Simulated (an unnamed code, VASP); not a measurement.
# Timings for MgPd3: PBE and r²SCAN

The system is a crystal of composition MgPd3. A run at the r²SCAN level (4 atoms, 5×5×5 k mesh) needed 93 s in VASP, with 1 MPI rank on an Intel Xeon Platinum 8259CL (Cascade Lake).

Starting cell: 8 atoms, space group I4/mmm, edges of 8.371 Å, angles of 152.8°, 152.8° and 38.8°, 15.25 Å³ per atom. Relaxation of cell and atoms, run with the unnamed code. Settings: plane waves to 420 eV with PAW; a 14×14×14 k mesh; no spin polarisation; PBE. Result: relaxed volume 15.64 Å³/atom, no gap.

Another cell: 4 atoms, space group I4/mmm, edges of 3.831, 3.831 and 4.781 Å, angles of 66.4°, 66.4° and 90°, 14.45 Å³ per atom. Single point with forces, stress and fields on a grid, computed with VASP 6.6.1. Settings: plane waves to 520 eV with PAW (Mg, Pd); a 5×5×5 k mesh; no spin polarisation. r²SCAN took 93 s with 1 MPI rank on an Intel Xeon Platinum 8259CL (Cascade Lake). Result: no gap, pressure 9.2 GPa.

The time of r²SCAN includes a first step with PBE, which took 17 s.

Each step of the r²SCAN run was launched with `mpirun -np 1 vasp_std > vasp.out`.

Times are wall-clock times, each measured once on a host shared with other jobs, which makes it rough. The results hold for the settings shown, and need not be converged.
